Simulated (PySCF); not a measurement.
C18H15O3P: results and run times by method

C18H15O3P (SMILES CC(=O)c1ccc(P(=O)(c2ccccc2)c2ccccc2)o1) has 37 atoms, and is taken here as neutral and with spin multiplicity 1. An NMR calculation at the PBE0/pcSseg-2 level (1009 basis functions) needed 3.5 min in PySCF, on 4 threads of an Arm Neoverse V2. Every run below took under five minutes.

Neighbour distances include: P–O 1.50 Å, C–P 1.81 Å, C–O 1.21 to 1.36 Å, C–C 1.37 to 1.51 Å. NMR calculations, run with PySCF 2.14.0 (with in-house routines). Settings: pcSseg-2 (1009 functions); density fitting. Each one ran with 4 threads of an Arm Neoverse V2.

Method  Mean C shielding (ppm)  Mean H shielding (ppm)  HOMO–LUMO gap (eV)  Wall time
KT3     54.1                    24.71                   3.37                86 s
PBE0    45.3                    24.34                   5.23                3.5 min

No cost ratio is given, since the runs differ in settings.

Times are wall-clock times, each measured once on a host shared with other jobs, which makes it rough. The results hold for the settings shown, and need not be converged.
